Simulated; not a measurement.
# Ba8Hf7CdO24: results and run times by method

The system is a supercell of composition Ba8Hf7CdO24. A run at the r²SCAN level (40 atoms, 1×1×1 shifted k mesh) took 4.0 s, on one NVIDIA GB200 GPU and 8 threads of an Arm Neoverse V2. Every run below took under five minutes.

Cell: 40 atoms, edges of 8.315 Å, angles of 90°, 14.37 Å³ per atom. Single point with forces, populations and analysis of states, run with an electronic-structure code. Settings: plane waves to 500 eV with PAW; a 1×1×1 shifted k mesh; spin-polarised; symmetry off. r²SCAN took 4.0 s on one NVIDIA GB200 GPU and 8 threads of an Arm Neoverse V2. Result: gap 0.56 eV, largest force 0.038 eV/Å, net moment 2.00 μB.

Starting cell: 40 atoms, edges of 8.315 Å, angles of 90°, 14.37 Å³ per atom. Its atoms' positions may differ from those above. Relaxation of the atoms, computed with an electronic-structure code. Further output: populations. Settings: plane waves to 420 eV with PAW; a 1×1×1 shifted k mesh; no spin polarisation; symmetry off. PBEsol took 1.8 min on 7 threads of an Arm Neoverse V2. Result: gap 0.45 eV.

The r²SCAN run was launched with `dft run in.yaml --threads 8 --pin off --max-ram 118750MiB --runs-dir r --events-out ev --progress --plain --backend cuda --devices 0, --max-vram 170GiB`.

Times are wall-clock times, each measured once on a shared host, where other jobs can slow it. Other jobs may have used the GPU too. The program was a development build of December 2026, and later builds may differ in speed. With spin, its times can include a search for a lower state. Gaps lie between the cell's highest filled and lowest empty level on the k mesh. The 1×1×1 mesh is coarse, and a denser one would cost more. The results hold for the settings shown, and need not be converged.
